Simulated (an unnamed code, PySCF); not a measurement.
# C3H8S2 at 13 levels of theory: results, times and hardware

C3H8S2 (SMILES CC(C)SS) has 13 atoms, and is taken here as neutral and with spin multiplicity 1. A run at the CCSD(T)/def2-TZVPP level (289 basis functions) needed 3.9 min in the unnamed code, on 4 threads of an Arm Neoverse V2.

Neighbour distances include: S–S 2.04 Å, C–S 1.83 Å, C–C 1.51 to 1.52 Å, S–H 1.35 Å. Single points, run with the unnamed code. Each one ran with 4 threads of an Arm Neoverse V2.

| Method | Basis | Energy (hartree) | Correlation energy (hartree) | HOMO–LUMO gap (eV) | Dipole (D) | Wall time | Notes |
| --- | --- | --- | --- | --- | --- | --- | --- |
| LDA | def2-TZVPP (289 functions) | −911.72603 | – | 4.12 | – | 1.4 s |  |
| BLYP-D4 | def2-TZVPP (289 functions) | −915.54352 | – | 4.23 | – | 2.3 s |  |
| B97M-V | def2-TZVPP (289 functions) | −915.40149 | – | 4.90 | – | 10 s |  |
| r²SCAN-D4 | def2-TZVPP (289 functions) | −915.47307 | – | 4.72 | 2.02 | 5.5 s | also forces |
| BHLYP-D4 | def2-TZVPP (289 functions) | −915.52768 | – | 8.64 | – | 3.8 s |  |
| HSE06-D4 | def2-TZVPP (289 functions) | −915.16214 | – | 5.68 | – | 4.0 s |  |
| PBE0-D4 | def2-TZVPP (289 functions) | −915.18519 | – | 6.46 | – | 3.7 s |  |
| B2PLYP | def2-TZVPP (289 functions) | −915.22717 | – | – | – | 7.5 s | 13 frozen orbitals |
| MP2 | def2-QZVPP (551 functions) | −914.37806 | −0.95205 | – | – | 29 s | 13 frozen orbitals |
| RPA@PBE | def2-TZVPP (289 functions) | −914.84044 | −1.50068 | – | – | 6.0 s | 13 frozen orbitals |
| CCSD(T) | def2-TZVPP (289 functions) | −914.38912 | −0.99149 | – | – | 3.9 min | 13 frozen orbitals |

At the same numerical settings on the same kind of machine, B2PLYP/def2-TZVPP took about 5.2 times as long as LDA/def2-TZVPP, RPA@PBE/def2-TZVPP about 4.1 times and CCSD(T)/def2-TZVPP about 160 times. No ratio to LDA/def2-TZVPP is drawn for r²SCAN-D4/def2-TZVPP or MP2/def2-QZVPP, since the runs differ in settings.

Another geometry was used too. Neighbour distances include: S–S 2.03 Å, C–S 1.85 Å, C–C 1.52 Å, S–H 1.34 Å. NMR calculations, computed with PySCF 2.14.0 (with in-house routines). Settings: pcSseg-1 (139 functions); density fitting. Each run used 1 thread of an Arm Neoverse V1.

| Method | Mean C shielding (ppm) | Mean H shielding (ppm) | HOMO–LUMO gap (eV) |
| --- | --- | --- | --- |
| BLYP | 145.4 | 30.11 | 4.28 |
| PBE0 | 156.7 | 30.05 | 6.54 |

The CCSD(T)/def2-TZVPP run was launched with `dft run in.yaml --threads 4 --pin off --events-out ev --progress --plain --max-ram 10444MiB`.

Each time is the wall time of a single run on a shared host, where other jobs can slow it. The unnamed code was a development build of December 2026, and later builds may differ in speed. Unless noted, its times include a search for a lower state from other starts. The results hold for the settings shown, and need not be converged.
